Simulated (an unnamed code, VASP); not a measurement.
The cost of calculations on C3H12O6

The system is a disordered cell of composition C3H12O6. A relaxation of the atoms at the r²SCAN-D3(BJ) level (21 atoms, 1×1×1 k mesh) needed 2.6 min in the unnamed code, on 1 thread of an Arm Neoverse V1.

Starting cell: 21 atoms, edges of 6.534 Å, angles of 90°, 13.29 Å³ per atom. Relaxation of the atoms, computed with the unnamed code. Settings: plane waves to 500 eV with PAW; a 1×1×1 k mesh; no spin polarisation. r²SCAN-D3(BJ) took 2.6 min on 1 thread of an Arm Neoverse V1. Result: gap 5.53 eV.

Another structure of this composition: 21 atoms, edges of 6.487 Å, angles of 90°, 13.00 Å³ per atom. Single point with forces and stress, computed with VASP 6.6.1. Settings: plane waves to 520 eV with PAW (C, H, O); a 1×1×1 k mesh; no spin polarisation; PBE. Result: pressure −0.2 GPa, largest force 4.196 eV/Å.

The forces show that the atoms are well away from equilibrium.

The r²SCAN-D3(BJ) run was launched with:
    dft run input.yaml --threads 1 --pin off --max-ram 3072MiB --backend cpu --events-out ev --progress --plain --runs-dir out

Each time is the wall time of a single run on a host shared with other jobs, which makes it rough. The unnamed code was a development build of December 2026, and later builds may differ in speed. Gaps lie between the cell's highest filled and lowest empty level on the k mesh. The 1×1×1 mesh is coarse, and a denser one would cost more. Results belong to these settings; their convergence is not shown here.
